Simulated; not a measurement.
CH5ClGeO at 11 levels of theory: results, times and hardware

CH5ClGeO (SMILES O[CH](Cl)[GeH3]) has 9 atoms, and is taken here as neutral and with spin multiplicity 1. A run at the CCSD(T)/def2-TZVPP level (222 basis functions) needed 2.0 min, on 4 threads of an Arm Neoverse V2. Every run below took under five minutes.

Neighbour distances include: Ge–C 1.98 Å, C–Cl 1.82 Å, C–O 1.38 Å, Ge–H 1.53 to 1.54 Å. Single points, computed with an electronic-structure code. Hardware for each run: 4 threads of an Arm Neoverse V2.

Method     Basis                       Energy (hartree)  Correlation energy (hartree)  HOMO–LUMO gap (eV)  Dipole (D)  Wall time  Notes
LDA        def2-TZVPP (222 functions)  −2648.01452       –                             5.79                –           1.1 s
BLYP-D4    def2-TZVPP (222 functions)  −2653.61336       –                             5.85                –           1.8 s
B97M-V     def2-TZVPP (222 functions)  −2653.05553       –                             6.53                –           8.0 s
r²SCAN-D4  def2-TZVPP (222 functions)  −2653.48591       –                             6.49                1.75        4.8 s      also forces
BHLYP-D4   def2-TZVPP (222 functions)  −2653.50641       –                             10.29               –           2.8 s
HSE06-D4   def2-TZVPP (222 functions)  −2653.03478       –                             7.42                –           3.0 s
PBE0-D4    def2-TZVPP (222 functions)  −2653.04831       –                             8.20                –           2.8 s
PBE-QIDH   def2-TZVPP (222 functions)  −2652.61652       –                             –                   –           4.7 s      16 frozen orbitals
MP2        def2-QZVPP (423 functions)  −2651.78921       −1.18160                      –                   –           19 s       16 frozen orbitals
RPA@PBE    def2-TZVPP (222 functions)  −2651.87557       −1.39374                      –                   –           3.9 s      16 frozen orbitals
CCSD(T)    def2-TZVPP (222 functions)  −2651.48523       −0.93801                      –                   –           2.0 min    16 frozen orbitals

At the same numerical settings on the same kind of machine, PBE-QIDH/def2-TZVPP took about 4.3 times as long as LDA/def2-TZVPP, RPA@PBE/def2-TZVPP about 3.6 times and CCSD(T)/def2-TZVPP about 110 times. No ratio to LDA/def2-TZVPP is drawn for r²SCAN-D4/def2-TZVPP or MP2/def2-QZVPP, since the runs differ in settings.

The CCSD(T)/def2-TZVPP run was launched with:
    dft run in.yaml --threads 4 --pin off --events-out ev --progress --plain --max-ram 10444MiB

Each time is the wall time of a single run on a shared host, where other jobs can slow it. The program was a development build of December 2026, and later builds may differ in speed. Unless noted, its times include a search for a lower state from other starts. The results hold for the settings shown, and need not be converged.
